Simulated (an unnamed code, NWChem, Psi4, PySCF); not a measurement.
# Timings for HF: PBE, full CI and more

HF (SMILES F) has 2 atoms, and is taken here as neutral and with spin multiplicity 3, which need not be its ground state. A run at the full CI/cc-pVDZ level (19 basis functions) needed 8.4 s in the unnamed code, on 1 thread of an Arm Neoverse V2.

Neighbour distances: F–H 0.92 Å. Single points, computed with the unnamed code. Settings: unrestricted.

| Method | Basis | Energy (hartree) | Correlation energy (hartree) | Wall time | Hardware | Notes |
| --- | --- | --- | --- | --- | --- | --- |
| BLYP | cc-pVTZ (44 functions) | −100.09604 | – | 1.2 s | 1 thread, Arm Neoverse V1 |  |
| PBE | cc-pVTZ (44 functions) | −100.00866 | – | 1.4 s | 1 thread, Arm Neoverse V1 |  |
| r²SCAN | cc-pVTZ (44 functions) | −100.06780 | – | 2.2 s | 1 thread, Arm Neoverse V1 |  |
| HF | cc-pVTZ (44 functions) | −99.73294 | – | 0.22 s | 1 thread, Arm Neoverse V1 |  |
| B3LYP | cc-pVTZ (44 functions) | −100.11020 | – | 1.1 s | 1 thread, Arm Neoverse V1 |  |
| HSE06 | cc-pVTZ (44 functions) | −100.01149 | – | 1.3 s | 1 thread, Arm Neoverse V1 |  |
| PBE0 | cc-pVTZ (44 functions) | −100.01566 | – | 1.0 s | 1 thread, Arm Neoverse V1 |  |
| PBE-QIDH | cc-pVTZ (44 functions) | −100.00426 | – | 1.1 s | 1 thread, Arm Neoverse V1 | 1 frozen orbital |
| MP2 | cc-pVTZ (44 functions) | −99.94381 | −0.21087 | 0.26 s | 1 thread, Arm Neoverse V1 | 1 frozen orbital |
| RPA@PBE | cc-pVTZ (44 functions) | −100.08339 | −0.35918 | 1.6 s | 1 thread, Arm Neoverse V1 | 1 frozen orbital |
| CCSD(T) | cc-pVTZ (44 functions) | −99.96102 | −0.22808 | 1.4 s | 1 thread, Arm Neoverse V1 | 1 frozen orbital |
| CCSDT | cc-pVTZ (44 functions) | −99.96124 | −0.22830 | 9.3 s | 1 thread, Arm Neoverse V1 | 1 frozen orbital |
| CCSDT(Q) | cc-pVTZ (44 functions) | −99.96132 | −0.22838 | 28 s | 1 thread, Arm Neoverse V1 | 1 frozen orbital |
| CCSDTQ | cc-pVDZ (19 functions) | −99.85473 | −0.16659 | 24 s | 1 thread, Arm Neoverse V2 | 1 frozen orbital |
| full CI | cc-pVDZ (19 functions) | −99.85470 | – | 8.4 s | 1 thread, Arm Neoverse V2 | 1 frozen orbital |

No ratio to PBE/cc-pVTZ is drawn for the higher levels, because of different hardware or settings or searches for a lower state. CCSDT(Q)/cc-pVTZ lies 0.30 millihartree below CCSD(T)/cc-pVTZ.

The geometry is the same as above. Single points, run with Psi4 1.11. Settings: cc-pVTZ (44 functions); unrestricted. Each run used 1 thread of an Intel Xeon 6975P-C (Granite Rapids).

| Method | Energy (hartree) | Correlation energy (hartree) | Dipole (D) | Notes |
| --- | --- | --- | --- | --- |
| SVWN5 | −99.44250 | – | 2.33 |  |
| r²SCAN | −100.06780 | – | 2.36 |  |
| HF | −99.73294 | – | 2.36 | also forces |
| ωB97M-V | −100.07573 | – | 2.33 |  |
| B2PLYP | −100.05353 | – | – | 1 frozen orbital; density fitting for correlation |
| MP2 | −99.94381 | −0.21087 | – | 1 frozen orbital |
| MP3 | −99.95540 | −0.22246 | – | 1 frozen orbital |
| CCSD(T) | −99.96102 | −0.22808 | – | 1 frozen orbital |

MP2 gives 92 % of the correlation energy of CCSD(T).

The geometry is the same as above. Single points, run with PySCF 2.14.0. Settings: unrestricted. Each one ran with 1 thread of an Arm Neoverse V1.

| Method | Basis | Energy (hartree) | Correlation energy (hartree) | Dipole (D) | Notes |
| --- | --- | --- | --- | --- | --- |
| PBE | cc-pVTZ (44 functions) | −100.00866 | – | 2.35 |  |
| r²SCAN | cc-pVTZ (44 functions) | −100.06780 | – | 2.36 |  |
| PBE0 | cc-pVTZ (44 functions) | −100.01566 | – | 2.35 |  |
| B2PLYP | cc-pVTZ (44 functions) | −100.05353 | – | – | 1 frozen orbital |
| MP2 | 6-31G* (16 functions) | −99.78408 | −0.12560 | – | 1 frozen orbital |
| CISD | 6-31G* (16 functions) | −99.79228 | −0.13380 | – | 1 frozen orbital |
| CCSD(T) | cc-pVTZ (44 functions) | −99.96102 | −0.22808 | – | 1 frozen orbital |
| CCSDT | cc-pVTZ (44 functions) | −99.96124 | −0.22830 | – | 1 frozen orbital |

CCSDT/cc-pVTZ lies 0.22 millihartree below CCSD(T)/cc-pVTZ.

The geometry is the same as above. Single points, run with NWChem 7.3.0. Settings: cc-pVTZ (44 functions); unrestricted.

| Method | Energy (hartree) | Correlation energy (hartree) | Dipole (D) | Hardware | Notes |
| --- | --- | --- | --- | --- | --- |
| PBE | −100.00866 | – | 2.35 | 1 thread, Intel Xeon Platinum 8375C (Ice Lake) |  |
| r²SCAN | −100.06780 | – | 2.36 | 1 thread, Intel Xeon Platinum 8375C (Ice Lake) |  |
| HF | −99.73294 | – | 2.36 | 1 thread, Intel Xeon Platinum 8375C (Ice Lake) |  |
| PBE0 | −100.01566 | – | 2.35 | 1 thread, Intel Xeon Platinum 8375C (Ice Lake) |  |
| B2PLYP | −100.05353 | – | – | 1 thread, AMD EPYC 9R45 (Zen 5) | 1 frozen orbital |
| MP2 | −99.94381 | −0.21087 | – | 1 thread, Intel Xeon Platinum 8375C (Ice Lake) | 1 frozen orbital |
| MP3 | −99.95540 | −0.22246 | – | 1 thread, AMD EPYC 9R45 (Zen 5) | 1 frozen orbital |
| CCSD(T) | −99.96102 | −0.22808 | – | 1 thread, Intel Xeon Platinum 8375C (Ice Lake) | 1 frozen orbital |

MP2 gives 92 % of the correlation energy of CCSD(T).

The full CI/cc-pVDZ run was launched with `dft run job.yaml --threads 1 --pin off --max-ram 2610MiB --events-out events.jsonl --progress --plain --runs-dir runs`.

Each time is the wall time of a single run on a shared host, where other jobs can slow it. The unnamed code was a development build of December 2026, and later builds may differ in speed. Unless noted, its times include a search for a lower state from other starts. The results hold for the settings shown, and need not be converged.
